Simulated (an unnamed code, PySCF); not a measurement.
# The cost of calculations on C5H6O2

C5H6O2 (SMILES C=CC(=O)C=CO) has 13 atoms, and is taken here as neutral and with spin multiplicity 1. A run at the CCSD(T)/def2-SVP level (128 basis functions) took 57 s in the unnamed code, on 2 threads of an Intel Xeon at 2.5 GHz (Skylake/Cascade Lake).

Neighbour distances: C–O 1.22 to 1.33 Å, C–C 1.34 to 1.49 Å, O–H 0.97 Å, C–H 1.09 Å. Single points, run with the unnamed code. Hardware for each run: 2 threads of an Intel Xeon at 2.5 GHz (Skylake/Cascade Lake).

| Method | Basis | Energy (hartree) | Correlation energy (hartree) | Wall time | Notes |
| --- | --- | --- | --- | --- | --- |
| MP2 | def2-TZVPP (301 functions) | −343.90614 | −1.25304 | 30 s | 7 frozen orbitals |
| CCSD(T) | def2-SVP (128 functions) | −343.35477 | −1.09853 | 57 s | 7 frozen orbitals |

No cost ratio is given, since the runs differ in settings.

Another geometry was used too. Neighbour distances: C–O 1.25 to 1.31 Å, C–C 1.34 to 1.48 Å, O–H 1.02 Å, C–H 1.09 to 1.10 Å. NMR calculation, run with PySCF 2.14.0 (with in-house routines). Settings: pcSseg-1 (149 functions); density fitting; PBE0. Result: mean C shielding 31.6 ppm, mean H shielding 23.08 ppm, HOMO–LUMO gap 5.06 eV.

Another geometry was used too. Neighbour distances: C–O 1.22 to 1.35 Å, C–C 1.33 to 1.48 Å, O–H 0.96 Å, C–H 1.08 to 1.09 Å. Single point, computed with the unnamed code. Settings: def2-SVP (128 functions); no search from other starts. r²SCAN-D4 took 4.8 s on 2 threads of an Intel Xeon at 2.5 GHz (Skylake/Cascade Lake). Result: energy −344.08976 hartree, HOMO–LUMO gap 3.20 eV.

The CCSD(T)/def2-SVP run was launched with `dft run input.yaml --threads 2 --pin off --max-ram 5220MiB --events-out events.jsonl --progress --plain --runs-dir runs`.

Each time is the wall time of a single run on a host shared with other jobs, which makes it rough. The times of the unnamed code are those of a development build of December 2026. Unless noted, its times include a search for a lower state from other starts. Results belong to these settings; their convergence is not shown here.
